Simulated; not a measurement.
# CH5AlGaNO at 11 levels of theory: results, times and hardware

CH5AlGaNO has 10 atoms, and is taken here as neutral and with spin multiplicity 1. A run at the CCSD(T)/def2-TZVPP level (253 basis functions) finished in 2.5 min, on 4 threads of an Arm Neoverse V2. Every run below took under five minutes.

Neighbour distances include: Ga–N 1.81 Å, Ga–C 2.00 Å, Al–O 1.93 Å, Al–C 1.96 Å. Single points, run with an electronic-structure code. Hardware for each run: 4 threads of an Arm Neoverse V2.

| Method | Basis | Energy (hartree) | Correlation energy (hartree) | HOMO–LUMO gap (eV) | Dipole (D) | Wall time | Notes |
| --- | --- | --- | --- | --- | --- | --- | --- |
| LDA | def2-TZVPP (253 functions) | −2332.98445 | – | 1.80 | – | 1.2 s |  |
| revPBE-D4 | def2-TZVPP (253 functions) | −2338.20438 | – | 1.92 | – | 1.9 s |  |
| B97M-V | def2-TZVPP (253 functions) | −2337.97638 | – | 2.44 | – | 8.0 s |  |
| r²SCAN-D4 | def2-TZVPP (253 functions) | −2338.30208 | – | 2.26 | 2.95 | 4.5 s | also forces |
| HSE06-D4 | def2-TZVPP (253 functions) | −2337.85532 | – | 3.45 | – | 3.2 s |  |
| PBE0-D4 | def2-TZVPP (253 functions) | −2337.87077 | – | 4.24 | – | 2.9 s |  |
| r²SCAN0-D4 | def2-TZVPP (253 functions) | −2338.24290 | – | 4.47 | – | 4.9 s |  |
| PBE-QIDH | def2-TZVPP (253 functions) | −2337.41320 | – | – | – | 5.5 s | 17 frozen orbitals |
| MP2 | def2-QZVPP (480 functions) | −2336.57401 | −1.20121 | – | – | 20 s | 17 frozen orbitals |
| RPA@PBE | def2-TZVPP (253 functions) | −2336.69289 | −1.46042 | – | – | 5.0 s | 17 frozen orbitals |
| CCSD(T) | def2-TZVPP (253 functions) | −2336.28596 | −0.96911 | – | – | 2.5 min | 17 frozen orbitals |

On like hardware and at like settings, PBE-QIDH/def2-TZVPP took about 4.6 times as long as LDA/def2-TZVPP, RPA@PBE/def2-TZVPP about 4.1 times and CCSD(T)/def2-TZVPP about 130 times. No ratio to LDA/def2-TZVPP is drawn for r²SCAN-D4/def2-TZVPP or MP2/def2-QZVPP, since the runs differ in settings.

The CCSD(T)/def2-TZVPP run was launched with `dft run in.yaml --threads 4 --pin off --events-out ev --progress --plain --max-ram 10444MiB`.

Each time is the wall time of a single run on a host shared with other jobs, which makes it rough. The times of the program are those of a development build of December 2026. Unless noted, its times include a search for a lower state from other starts. The results hold for the settings shown, and need not be converged.
